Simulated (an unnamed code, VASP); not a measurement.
# AuCd at 5 levels of theory: results, times and hardware

The system is a crystal of composition AuCd. A run at the HSE06 level (2 atoms, 8×8×8 k mesh) needed 6.1 min in the unnamed code, on 2 threads of an Arm Neoverse V2.

Cell: 2 atoms, space group Pm-3m, edges of 3.389 Å, angles of 90°, 19.45 Å³ per atom. Single points with forces, stress and populations, computed with the unnamed code. Settings: no spin polarisation.

| Method | Basis | k mesh | Gap (eV) | Pressure (GPa) | Wall time | Hardware | Notes |
| --- | --- | --- | --- | --- | --- | --- | --- |
| PBE | all-electron LAPW | 12×12×12 | none | 11.1 | 44 s | 1 thread, Arm Neoverse V1 | also bands on a path |
| r²SCAN | PAW, 500 eV | 12×12×12 | none | −3.0 | 19 s | 1 thread, Intel Xeon Platinum 8559C (Emerald Rapids) | also bands on a path, DOS, Bader charges and fields on a grid |
| HSE06 | PAW, 420 eV | 8×8×8 | none | −2.2 | 6.1 min | 2 threads, Arm Neoverse V2 | also bands on a path, DOS and fields on a grid |
| PBE0 | PAW, 420 eV | 8×8×8 | none | −2.4 | 50 s | 2 threads, Arm Neoverse V2 | also DOS and fields on a grid |

No ratio to PBE is drawn for r²SCAN, HSE06 or PBE0, since the runs differ in hardware and settings.

Starting cell: 2 atoms, space group Pm-3m, edges of 3.320 Å, angles of 90°, 18.30 Å³ per atom. Relaxations of cell and atoms, run with VASP 6.6.1. Settings: plane waves to 600 eV with PAW (Au, Cd); a 12×12×12 k mesh; no spin polarisation. Each run used 1 MPI rank on an Intel Xeon 6975P-C (Granite Rapids).

| Method | Relaxed volume (Å³/atom) | Gap (eV) |
| --- | --- | --- |
| PBEsol | 18.33 | none |
| r²SCAN | 18.95 | none |

The cell relaxes to 18.95 Å³ per atom with r²SCAN, against 18.33 with PBEsol.

The HSE06 run was launched with `dft run input.yaml --threads 2 --pin off --max-ram 5120MiB --backend cpu --events-out ev --progress --plain --runs-dir out`.

Each time is the wall time of a single run on a host shared with other jobs, which makes it rough. The unnamed code was a development build of December 2026, and later builds may differ in speed. The results hold for the settings shown, and need not be converged.
